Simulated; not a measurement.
# The cost of calculations on C5H15N3Sn

C5H15N3Sn has 24 atoms, and is taken here as neutral and with spin multiplicity 1. A run at the MP2/def2-SVP level (213 basis functions) needed 6.0 s, on 4 threads of an Intel Xeon Platinum 8259CL (Cascade Lake), building on an earlier run. Every run below took under a minute.

Neighbour distances include: Sn–N 2.06 to 2.07 Å, Sn–C 2.14 Å, C–N 1.45 to 1.46 Å, C–C 1.35 Å. Single points, run with an electronic-structure code. Settings: no search from other starts. Each one ran with 4 threads of an Intel Xeon Platinum 8259CL (Cascade Lake).

| Method | Basis | Energy (hartree) | Correlation energy (hartree) | HOMO–LUMO gap (eV) | Dipole (D) | Wall time | Notes |
| --- | --- | --- | --- | --- | --- | --- | --- |
| PBE-D4 | def2-TZVP (388 functions) | −577.75081 | – | 3.39 | – | 5.5 s | core potential; started from an earlier run |
| r²SCAN-D4 | def2-TZVP (388 functions) | −578.07650 | – | 3.84 | – | 9.0 s | core potential; started from an earlier run |
| HF | STO-3G (82 functions) | −6320.27645 | – | 15.26 | – | 1.1 s |  |
| LC-ωPBE | def2-TZVP (388 functions) | −578.01518 | – | 10.79 | – | 8.5 s | core potential; started from an earlier run |
| PBE0-D4 | def2-TZVP (388 functions) | −577.79321 | – | 5.72 | 0.66 | 18 s | core potential; started from an earlier run; also forces |
| ωB97M-V | def2-TZVP (388 functions) | −577.98360 | – | 10.05 | – | 26 s | core potential; started from an earlier run |
| MP2 | def2-SVP (213 functions) | −575.76453 | −1.33146 | – | – | 6.0 s | 12 frozen orbitals; core potential; started from an earlier run |

No ratio to PBE-D4/def2-TZVP is drawn for the higher levels, because of different settings or a start from an earlier run.

The MP2/def2-SVP run was launched with `dft run in.yaml --threads 4 --pin off --events-out ev --progress --plain --max-ram 6963MiB`.

Each time is the wall time of a single run on a host shared with other jobs, which makes it rough. The program was a development build of December 2026, and later builds may differ in speed. The results hold for the settings shown, and need not be converged.
